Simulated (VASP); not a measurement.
# The cost of calculations on SnH2IF

The system is SnH2IF in a periodic box. A run at the PBE0-D3(BJ) level (5 atoms, 1×1×1 k mesh) finished in 6.7 min in VASP, with 1 MPI rank on an AMD EPYC 9R45 (Zen 5). Every run below took under ten minutes.

Cell: 5 atoms, edges of 13.000, 13.000 and 12.000 Å, angles of 90°. Single points with forces and stress, run with VASP 6.6.1. Settings: plane waves to 520 eV with PAW (F, H, I, Sn_d); a 1×1×1 k mesh; no spin polarisation. Hardware for each run: 1 MPI rank on an AMD EPYC 9R45 (Zen 5).

| Method | Gap (eV) | Largest force (eV/Å) | Wall time | Notes |
| --- | --- | --- | --- | --- |
| PBE | 4.27 | 0.838 | 1.8 min |  |
| PBE0-D3(BJ) | 6.27 | 0.257 | 6.7 min | PRECFOCK = Fast |

On like hardware and at like settings, PBE0-D3(BJ) took about 3.6 times as long as PBE. The gap is 2.00 eV wider with PBE0-D3(BJ) than with PBE. The time of PBE0-D3(BJ) includes a first step with PBE, which took 94 s.

Each step of the PBE0-D3(BJ) run was launched with `mpirun -np 1 vasp_gam > vasp.out`.

Times are wall-clock times, each measured once on a shared host, where other jobs can slow it. Gaps lie between the cell's highest filled and lowest empty level on the k mesh. Results belong to these settings; their convergence is not shown here.
